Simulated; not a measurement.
# What PBEsol and r²SCAN cost for CaPtS3

The system is a crystal of composition CaPtS3. A relaxation of cell and atoms at the r²SCAN+rVV10 level (10 atoms, 4×4×4 k mesh) finished in 1.7 min, on 4 threads of an Arm Neoverse V1. Every run below took under five minutes.

Starting cell: 10 atoms, space group R3c, edges of 6.030 Å, angles of 70°, 18.72 Å³ per atom. Relaxation of cell and atoms, computed with an electronic-structure code. Settings: plane waves to 500 eV with PAW; a 4×4×4 k mesh; no spin polarisation. r²SCAN+rVV10 took 1.7 min on 4 threads of an Arm Neoverse V1. Result: relaxed volume 19.33 Å³/atom, no gap.

Starting cell: 10 atoms, space group R3c, edges of 7.212 Å, angles of 58.7°, 25.75 Å³ per atom. Relaxation of cell and atoms, computed with an electronic-structure code. Settings: plane waves to 420 eV with PAW; a 4×4×4 k mesh; no spin polarisation. PBEsol took 49 s on 4 threads of an Arm Neoverse V1. Result: relaxed volume 18.72 Å³/atom, no gap.

The r²SCAN+rVV10 run was launched with `dft run input.yaml --threads 4 --pin off --max-ram 4608MiB --backend cpu --events-out ev --progress --plain --runs-dir out`.

Times are wall-clock times, each measured once on a host shared with other jobs, which makes it rough. The times of the program are those of a development build of December 2026. Results belong to these settings; their convergence is not shown here.
